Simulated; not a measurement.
# How long does CCSD(T) take for C2H2OSe?

C2H2OSe has 6 atoms, and is taken here as neutral and with spin multiplicity 1. A run at the CCSD(T)/def2-TZVPP level (169 basis functions) needed 81 s, on 2 threads of an Arm Neoverse V1. Every run below took under five minutes.

Neighbour distances: C–Se 1.93 to 2.01 Å, C–O 1.18 Å, C–C 1.45 Å, C–H 1.09 Å. Single points, run with an electronic-structure code. Settings: def2-TZVPP (169 functions). Hardware for each run: 2 threads of an Arm Neoverse V1.
- PBE-D4: 2.2 s; energy −2553.69695 hartree
- r²SCAN-D4: 5.5 s; energy −2554.12995 hartree
- B3LYP-D4: 3.4 s; energy −2554.26112 hartree
- PBE0-D4: 3.4 s; energy −2553.76636 hartree, HOMO–LUMO gap 6.02 eV
- ωB97M-V: 11 s; energy −2554.03067 hartree
- CCSD(T) (12 frozen orbitals): 81 s; energy −2552.48349 hartree, correlation energy −0.86603 hartree

On like hardware and at like settings, r²SCAN-D4 took about 2.6 times as long as PBE-D4, ωB97M-V about 5.1 times and CCSD(T) about 37 times.

The CCSD(T) run was launched with `dft run in.yaml --threads 2 --pin off --events-out ev --progress --plain --max-ram 4352MiB`.

Each time is the wall time of a single run on a host shared with other jobs, which makes it rough. The program was a development build of December 2026, and later builds may differ in speed. Unless noted, its times include a search for a lower state from other starts. The results hold for the settings shown, and need not be converged.
